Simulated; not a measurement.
# VGa15As16: results and run times by method

The system is a supercell of composition VGa15As16. A run at the HSE06 level (32 atoms, 1×1×1 shifted k mesh) needed 8.7 min, on 8 threads of an Arm Neoverse V1, building on an earlier run.

Cell: 32 atoms, edges of 9.812 Å, angles of 109.5°, 22.72 Å³ per atom. Single points with forces, run with an electronic-structure code. Settings: a 1×1×1 shifted k mesh; spin-polarised; total moment held. Each run used 8 threads of an Arm Neoverse V1.
- PBE (plane waves to 550 eV with PAW (an earlier set)): 39 s; gap 1.26 eV, largest force 0.008 eV/Å, net moment 2.00 μB
- r²SCAN (plane waves to 500 eV with PAW (an earlier set)): 49 s; gap 1.72 eV, largest force 0.281 eV/Å, net moment 2.00 μB
- HSE06 (plane waves to 420 eV with PAW (an earlier set); started from an earlier run; also populations, field gradients and analysis of states): 8.7 min; largest force 0.392 eV/Å

No ratio to PBE is drawn for r²SCAN or HSE06, since the runs differ in settings. At one k point in this cell, the results of HSE06 may be off.

The HSE06 run was launched with `dft run input.yaml --threads 8 --pin off --max-ram 19783MiB --backend cpu --events-out ev --progress --plain --runs-dir out`.

Times are wall-clock times, each measured once on a shared host, where other jobs can slow it. The times of the program are those of a development build of December 2026. With spin, its times can include a search for a lower state. Gaps lie between the cell's highest filled and lowest empty level on the k mesh. The 1×1×1 mesh is coarse, and a denser one would cost more. Some runs may not have reached the lowest state. Results belong to these settings; their convergence is not shown here.
